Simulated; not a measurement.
# The cost of calculations on AlBSiH3

AlBSiH3 (SMILES [BH2-]1[AlH][Si]1) has 6 atoms, and is taken here with a charge of −1 and with spin multiplicity 3, which need not be its ground state. A run at the r²SCAN-D4/def2-SVPD level (92 basis functions) needed 3.9 s, on 1 thread of an Intel Xeon Platinum 8259CL (Cascade Lake). Every run below took under ten seconds.

Neighbour distances include: Al–Si 2.32 Å, B–Si 2.10 Å, Al–B 2.08 Å, Al–H 1.77 Å. Single points, run with an electronic-structure code. Settings: unrestricted. Each run used 1 thread of an Intel Xeon Platinum 8259CL (Cascade Lake).

| Method | Basis | Energy (hartree) | Wall time | Notes |
| --- | --- | --- | --- | --- |
| r²SCAN-D4 | def2-SVPD (92 functions) | −558.26043 | 3.9 s | no search from other starts |
| HF | STO-3G (26 functions) | −550.37623 | 0.48 s |  |

No ratio is drawn from the two times, since the runs differ in settings.

The r²SCAN-D4/def2-SVPD run was launched with `dft run input.yaml --threads 1 --pin off --max-ram 2610MiB --events-out events.jsonl --progress --plain --runs-dir runs`.

Times are wall-clock times, each measured once on a shared host, where other jobs can slow it. The program was a development build of December 2026, and later builds may differ in speed. Unless noted, its times include a search for a lower state from other starts. Results belong to these settings; their convergence is not shown here.
